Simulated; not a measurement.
What PBE and CCSD(T) cost for CH6AlFSi

CH6AlFSi has 10 atoms, and is taken here as neutral and with spin multiplicity 1. A run at the CCSD(T)/def2-TZVPP level (230 basis functions) took 54 s, on 4 threads of an Arm Neoverse V1. Every run below took under a minute.

Neighbour distances include: Al–Si 2.45 Å, Al–F 1.66 Å, Al–C 1.94 Å, Si–H 1.49 Å. Single points, run with an electronic-structure code. Each run used 4 threads of an Arm Neoverse V1.

Method     Basis                       Energy (hartree)  Correlation energy (hartree)  HOMO–LUMO gap (eV)  Wall time  Notes
LDA        def2-TZVPP (230 functions)  −670.37138        –                             –                   0.95 s
PBE-D4     def2-TZVPP (230 functions)  −673.19391        –                             –                   1.5 s
B97M-V     def2-TZVPP (230 functions)  −673.46929        –                             –                   6.5 s
r²SCAN-D4  def2-TZVPP (230 functions)  −673.51586        –                             –                   3.1 s
B3LYP-D4   def2-TZVPP (230 functions)  −673.69997        –                             –                   1.9 s
PBE0-D4    def2-TZVPP (230 functions)  −673.25553        –                             6.18                2.1 s
ωB97M-V    def2-TZVPP (230 functions)  −673.53720        –                             –                   6.5 s
PBE-QIDH   def2-TZVPP (230 functions)  −673.06067        –                             –                   3.7 s      12 frozen orbitals
MP2        def2-QZVPP (434 functions)  −672.51980        −0.68605                      –                   13 s       12 frozen orbitals
RPA@PBE    def2-TZVPP (230 functions)  −672.84847        −1.09051                      –                   3.4 s      12 frozen orbitals
CCSD(T)    def2-TZVPP (230 functions)  −672.51294        −0.70231                      –                   54 s       12 frozen orbitals

On like hardware and at like settings, PBE-QIDH/def2-TZVPP took about 2.4 times as long as PBE-D4/def2-TZVPP, RPA@PBE/def2-TZVPP about 2.3 times and CCSD(T)/def2-TZVPP about 36 times. No ratio to PBE-D4/def2-TZVPP is drawn for MP2/def2-QZVPP, since the runs differ in settings.

The CCSD(T)/def2-TZVPP run was launched with:
    dft run in.yaml --threads 4 --pin off --events-out ev --progress --plain --max-ram 9574MiB

Each time is the wall time of a single run on a shared host, where other jobs can slow it. The times of the program are those of a development build of December 2026. Unless noted, its times include a search for a lower state from other starts. Results belong to these settings; their convergence is not shown here.
